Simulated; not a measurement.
# The cost of calculations on C6H10Cl

C6H10Cl (SMILES C[C+](CCl)C1CC1) has 17 atoms, and is taken here with a charge of +1 and with spin multiplicity 1. A run at the r²SCAN-D4/def2-SVP level (152 basis functions) needed 1.8 s, on 4 threads of an Arm Neoverse V2. Every run below took under ten seconds.

Neighbour distances: C–Cl 1.82 Å, C–C 1.41 to 1.56 Å, C–H 1.08 to 1.10 Å. Single points, run with an electronic-structure code. Hardware for each run: 4 threads of an Arm Neoverse V2.

| Method | Basis | Energy (hartree) | Wall time | Notes |
| --- | --- | --- | --- | --- |
| r²SCAN-D4 | def2-SVP (152 functions) | −694.05041 | 1.8 s | no search from other starts |
| HF | STO-3G (49 functions) | −684.57411 | 0.18 s |  |

No ratio is drawn from the two times, since the runs differ in settings.

The r²SCAN-D4/def2-SVP run was launched with `dft run input.yaml --threads 4 --pin off --max-ram 7830MiB --events-out events.jsonl --progress --plain --runs-dir runs`.

Times are wall-clock times, each measured once on a host shared with other jobs, which makes it rough. The times of the program are those of a development build of December 2026. Unless noted, its times include a search for a lower state from other starts. The results hold for the settings shown, and need not be converged.
